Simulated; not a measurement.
Timings for CH7GaSSi: BLYP, CCSD(T) and more

CH7GaSSi has 11 atoms, and is taken here as neutral and with spin multiplicity 1. A run at the CCSD(T)/def2-TZVPP level (261 basis functions) finished in 45 s, on 4 threads of an Intel Xeon 6975P-C (Granite Rapids). Every run below took under a minute.

Neighbour distances include: Ga–S 2.58 Å, Ga–C 1.99 Å, C–S 1.84 Å, Si–C 1.86 Å. Single points, run with an electronic-structure code. Each one ran with 4 threads of an Intel Xeon 6975P-C (Granite Rapids).

Method     Basis                       Energy (hartree)  Correlation energy (hartree)  HOMO–LUMO gap (eV)  Dipole (D)  Wall time  Notes
BLYP-D4    def2-TZVPP (261 functions)  −2654.91979       –                             4.35                –           1.4 s
revPBE-D4  def2-TZVPP (261 functions)  −2654.61101       –                             4.47                –           1.4 s
B97M-V     def2-TZVPP (261 functions)  −2654.33181       –                             4.81                –           5.0 s
r²SCAN-D4  def2-TZVPP (261 functions)  −2654.78283       –                             4.90                1.52        3.0 s      also forces
BHLYP-D4   def2-TZVPP (261 functions)  −2654.82657       –                             7.96                –           2.5 s
HSE06-D4   def2-TZVPP (261 functions)  −2654.29319       –                             5.50                –           2.7 s
PBE0-D4    def2-TZVPP (261 functions)  −2654.31141       –                             6.26                –           2.4 s
PBE-QIDH   def2-TZVPP (261 functions)  −2653.79141       –                             –                   –           4.1 s      20 frozen orbitals
MP2        def2-QZVPP (496 functions)  −2652.73790       −1.00724                      –                   –           17 s       20 frozen orbitals
RPA@PBE    def2-TZVPP (261 functions)  −2652.84078       −1.24666                      –                   –           3.5 s      20 frozen orbitals
CCSD(T)    def2-TZVPP (261 functions)  −2652.47313       −0.80511                      –                   –           45 s       20 frozen orbitals

With matching settings and hardware, PBE-QIDH/def2-TZVPP took about 2.9 times as long as BLYP-D4/def2-TZVPP, RPA@PBE/def2-TZVPP about 2.5 times and CCSD(T)/def2-TZVPP about 32 times. No ratio to BLYP-D4/def2-TZVPP is drawn for r²SCAN-D4/def2-TZVPP or MP2/def2-QZVPP, since the runs differ in settings.

The CCSD(T)/def2-TZVPP run was launched with:
    dft run in.yaml --threads 4 --pin off --events-out ev --progress --plain --max-ram 10444MiB

Each time is the wall time of a single run on a shared host, where other jobs can slow it. The times of the program are those of a development build of December 2026. Unless noted, its times include a search for a lower state from other starts. Results belong to these settings; their convergence is not shown here.
